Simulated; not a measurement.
MoH2SO2F2: results and run times by method

MoH2SO2F2 has 8 atoms, and is taken here as neutral and with spin multiplicity 1. A run at the CCSD(T)/def2-SVP level (115 basis functions) finished in 37 s, on 2 threads of an Arm Neoverse V1. Every run below took under a minute.

Neighbour distances include: Mo–S 2.32 Å, Mo–F 1.83 to 1.91 Å, Mo–O 1.67 to 1.84 Å, S–H 1.35 Å. Single points, run with an electronic-structure code. Settings: core potential. Hardware for each run: 2 threads of an Arm Neoverse V1.

Method   Basis                       Energy (hartree)  Correlation energy (hartree)  HOMO–LUMO gap (eV)  Dipole (D)  Wall time  Notes
PBE0     def2-SVPD (169 functions)   −817.02983        –                             5.12                2.61        7.8 s      also forces
MP2      def2-TZVPP (250 functions)  −816.87925        −1.79138                      –                   –           10 s       9 frozen orbitals
CCSD(T)  def2-SVP (115 functions)    −815.82204        −1.36013                      –                   –           37 s       9 frozen orbitals

No ratio to PBE0/def2-SVPD is drawn for MP2/def2-TZVPP or CCSD(T)/def2-SVP, since the runs differ in settings.

Another geometry was used too. Neighbour distances include: Mo–S 2.34 Å, Mo–F 1.79 to 1.81 Å, Mo–O 1.62 to 1.76 Å, S–H 1.34 Å. Single point, computed with an electronic-structure code. Settings: def2-SVP (115 functions); no search from other starts; core potential. r²SCAN-D4 took 2.9 s on 2 threads of an Arm Neoverse V1. Result: energy −817.34210 hartree, HOMO–LUMO gap 3.43 eV.

The CCSD(T)/def2-SVP run was launched with:
    dft run input.yaml --threads 2 --pin off --max-ram 5220MiB --events-out events.jsonl --progress --plain --runs-dir runs

Times are wall-clock times, each measured once on a host shared with other jobs, which makes it rough. The program was a development build of December 2026, and later builds may differ in speed. Unless noted, its times include a search for a lower state from other starts. The results hold for the settings shown, and need not be converged.
